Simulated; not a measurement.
# Timings for AlBSiHO: r²SCAN, CCSD(T) and more

AlBSiHO (SMILES [Al][O]B=[SiH]) has 5 atoms, and is taken here as neutral and with spin multiplicity 2. A run at the CCSD(T)/def2-SVP level (69 basis functions) took 6.6 s, on 1 thread of an Intel Xeon at 2.7 GHz.

Neighbour distances: Al–O 1.77 Å, B–Si 1.93 Å, B–O 1.29 Å, Si–H 1.54 Å. Single points, run with an electronic-structure code. Settings: unrestricted. Each run used 1 thread of an Intel Xeon at 2.7 GHz.

| Method | Basis | Energy (hartree) | Correlation energy (hartree) | Dipole (D) | Wall time | Notes |
| --- | --- | --- | --- | --- | --- | --- |
| PBE0 | def2-TZVPD (172 functions) | −632.29686 | – | 5.22 | 11 s | also forces |
| MP2 | def2-TZVPP (160 functions) | −631.51078 | −0.45921 | – | 16 s | 12 frozen orbitals |
| CCSD(T) | def2-SVP (69 functions) | −631.16404 | −0.42050 | – | 6.6 s | 12 frozen orbitals |

No ratio to PBE0/def2-TZVPD is drawn for MP2/def2-TZVPP or CCSD(T)/def2-SVP, since the runs differ in settings.

Another geometry was used too. Neighbour distances: Al–O 1.67 Å, B–Si 1.81 Å, B–O 1.32 Å, Si–H 1.46 Å. Single point, run with an electronic-structure code. Settings: def2-SVP (69 functions); unrestricted; no search from other starts. r²SCAN-D4 took 3.6 s on 1 thread of an Intel Xeon at 2.7 GHz. Result: energy −632.21434 hartree.

The CCSD(T)/def2-SVP run was launched with `dft run input.yaml --threads 1 --pin off --max-ram 2610MiB --events-out events.jsonl --progress --plain --runs-dir runs`.

Each time is the wall time of a single run on a shared host, where other jobs can slow it. The program was a development build of December 2026, and later builds may differ in speed. Unless noted, its times include a search for a lower state from other starts. The results hold for the settings shown, and need not be converged.
